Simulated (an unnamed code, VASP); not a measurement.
# What PBEsol cost for LuSb2

The system is a crystal of composition LuSb2.

Starting cell: 6 atoms, space group Fd-3m, edges of 6.114 Å, angles of 60°, 26.94 Å³ per atom. Relaxations of cell and atoms, run with VASP 6.6.1. Settings: plane waves to 600 eV with PAW (Lu, Sb); a 4×4×4 k mesh; no spin polarisation.
- PBEsol: 4.3 min with 1 MPI rank on an Intel Xeon; relaxed volume 27.26 Å³/atom, no gap
- revPBE: 3.6 min with 1 MPI rank on an AMD EPYC 9R14 (Zen 4); relaxed volume 28.97 Å³/atom, no gap

No ratio is drawn from the two times, since the runs differ in hardware.

Another cell: 6 atoms, space group Fd-3m, edges of 5.927 Å, angles of 60°, 24.53 Å³ per atom. Single point with forces and stress, computed with the unnamed code. Settings: plane waves to 500 eV with PAW; a 4×4×4 k mesh; no spin polarisation; r²SCAN. Result: no gap, pressure 10.3 GPa.

The r²SCAN run was launched with `dft run input.yaml --threads 1 --pin off --max-ram 2560MiB --backend cpu --events-out ev --progress --plain --runs-dir out`.

Each time is the wall time of a single run on a shared host, where other jobs can slow it. The unnamed code was a development build of December 2026. Results belong to these settings; their convergence is not shown here.
